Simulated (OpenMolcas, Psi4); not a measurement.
# How long does ωB97M-V take for CH2FI?

CH2FI has 5 atoms, and is taken here with a charge of −1 and with spin multiplicity 2. A run at the ωB97M-V/3-21G level (55 basis functions) finished in 25 s in Psi4, on 1 thread of an Intel Xeon 6975P-C (Granite Rapids).

Neighbour distances: C–I 2.14 Å, C–F 1.35 Å, C–H 1.09 Å. Single point, run with Psi4 1.11. Settings: 3-21G (55 functions); unrestricted. ωB97M-V took 25 s on 1 thread of an Intel Xeon 6975P-C (Granite Rapids). Result: energy −7028.48600 hartree.

The highest filled level lies above zero in at least one run, where the extra charge is then held only by the finite basis.

The geometry is the same as above. Single point with forces, run with OpenMolcas 26.06. Settings: def2-TZVP (124 functions); unrestricted; core potential; KT2 on 1 thread of an Arm Neoverse V1. Result: energy −440.55040 hartree.

The highest filled level lies above zero in at least one run, where the extra charge is then held only by the finite basis.

The ωB97M-V/3-21G run was launched with `psi4 -i ch2fi.inp -o ch2fi.out -n 1`.

Each time is the wall time of a single run on a shared host, where other jobs can slow it. The results hold for the settings shown, and need not be converged.
